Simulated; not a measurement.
# The cost of calculations on NiO3

The system is a crystal of composition NiO3. A relaxation of cell and atoms at the r²SCAN level (4 atoms, 6×6×6 k mesh) took 17 s, on 1 thread of an Intel Xeon 6975P-C (Granite Rapids). Every run below took under a minute.

Starting cell: 4 atoms, space group Fm-3m, edges of 3.740 Å, angles of 60°, 9.24 Å³ per atom. Relaxations of cell and atoms, run with an electronic-structure code. Further output: populations. Settings: a 6×6×6 k mesh; spin-polarised. Each one ran with 1 thread of an Intel Xeon 6975P-C (Granite Rapids).

| Method | Basis | Relaxed volume (Å³/atom) | Gap (eV) | Net moment (μB) | Wall time |
| --- | --- | --- | --- | --- | --- |
| PBE | PAW, 420 eV | 8.36 | none | 0.16 | 8.8 s |
| r²SCAN | PAW, 500 eV | 8.75 | none | 6.00 | 17 s |

No ratio is drawn from the two times, since the runs differ in settings.

The r²SCAN run was launched with `dft run input.yaml --threads 1 --pin off --max-ram 2560MiB --backend cpu --events-out ev --progress --plain --runs-dir out`.

Times are wall-clock times, each measured once on a host shared with other jobs, which makes it rough. The program was a development build of December 2026, and later builds may differ in speed. Some runs may not have reached the lowest state. The results hold for the settings shown, and need not be converged.
